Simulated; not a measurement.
Timings for NaRhO2: PBE, HSE06 and more

The system is a crystal of composition NaRhO2. A run at the HSE06 level (4 atoms, 6×6×6 k mesh) finished in 1.9 min, on 2 threads of an Arm Neoverse V1. Every run below took under five minutes.

Cell: 4 atoms, space group R-3m, edges of 5.415 Å, angles of 33.4°, 10.74 Å³ per atom. Single points with forces, stress and bands on a path, run with an electronic-structure code. Settings: no spin polarisation. Each run used 2 threads of an Arm Neoverse V1.

Method  Basis        k mesh    Gap (eV)  Pressure (GPa)  Largest force (eV/Å)  Wall time  Notes
PBE     PAW, 420 eV  10×10×10  1.33      5.2             0.041                 4.7 s      also fields on a grid
r²SCAN  PAW, 500 eV  10×10×10  1.75      0.0             0.000                 8.1 s
HF      PAW, 420 eV  6×6×6     13.83     −1.6            0.264                 2.1 min
HSE06   PAW, 420 eV  6×6×6     3.33      −2.7            0.334                 1.9 min
PBE0    PAW, 420 eV  6×6×6     4.11      −2.6            0.321                 1.9 min

At the same numerical settings on the same kind of machine, PBE0 took about 0.86 times as long as HF. A ratio under one can come from fewer iterations or a quieter host.

The starting cell is the same as above. Relaxation of cell and atoms, run with an electronic-structure code. Settings: plane waves to 420 eV with PAW; a 6×6×6 k mesh; no spin polarisation. HSE06 took 3.6 min on 2 threads of an Arm Neoverse V1. Result: relaxed volume 10.69 Å³/atom, gap 3.38 eV.

Starting cell: 4 atoms, space group R-3m, edges of 5.477 Å, angles of 33.5°, 11.14 Å³ per atom. Relaxations of cell and atoms, run with an electronic-structure code. Settings: an 8×8×8 k mesh; no spin polarisation. Each one ran with 2 threads of an Arm Neoverse V1.

Method  Basis        Relaxed volume (Å³/atom)  Gap (eV)  Wall time
PBEsol  PAW, 420 eV  10.70                     1.26      10 s
r²SCAN  PAW, 500 eV  10.74                     1.76      18 s

No cost ratio is given, since the runs differ in settings.

The HSE06 (single point) run was launched with:
    dft run input.yaml --threads 2 --pin off --max-ram 2211MiB --backend cpu --events-out ev --progress --plain --runs-dir out

Times are wall-clock times, each measured once on a shared host, where other jobs can slow it. The times of the program are those of a development build of December 2026. Gaps are read on the k mesh, which can miss the band edges. The results hold for the settings shown, and need not be converged.
